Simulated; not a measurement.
# The cost of calculations on HfMoO4

The system is a crystal of composition HfMoO4. A run at the r²SCAN level (6 atoms, 12×12×4 k mesh) took 52 s, on 1 thread of an Intel Xeon 6975P-C (Granite Rapids). Every run below took under five minutes.

Starting cell: 6 atoms, space group P-3m1, edges of 3.745, 3.745 and 6.668 Å, angles of 90°, 90° and 120°, 13.50 Å³ per atom. Relaxation of cell and atoms, run with an electronic-structure code. Further output: populations. Settings: plane waves to 420 eV with PAW; a 4×4×2 k mesh; spin-polarised. PBE took 62 s on 1 thread of an Intel Xeon 6975P-C (Granite Rapids). Result: relaxed volume 14.46 Å³/atom, no gap, net moment 0.73 μB.

Another cell: 6 atoms, space group P-3m1, edges of 3.213, 3.213 and 10.875 Å, angles of 90°, 90° and 120°, 16.20 Å³ per atom. Single point with forces, stress and populations, computed with an electronic-structure code. Settings: plane waves to 500 eV with PAW; a 12×12×4 k mesh; spin-polarised. r²SCAN took 52 s on 1 thread of an Intel Xeon 6975P-C (Granite Rapids). Result: no gap, pressure −3.2 GPa, largest force 0.352 eV/Å, net moment 2.00 μB.

The r²SCAN run was launched with `dft run input.yaml --threads 1 --pin off --max-ram 2560MiB --backend cpu --events-out ev --progress --plain --runs-dir out`.

Times are wall-clock times, each measured once on a host shared with other jobs, which makes it rough. The program was a development build of December 2026, and later builds may differ in speed. With spin, its times can include a search for a lower state. The 4×4×2 mesh is coarse, and a denser one would cost more. Some runs may not have reached the lowest state. Results belong to these settings; their convergence is not shown here.
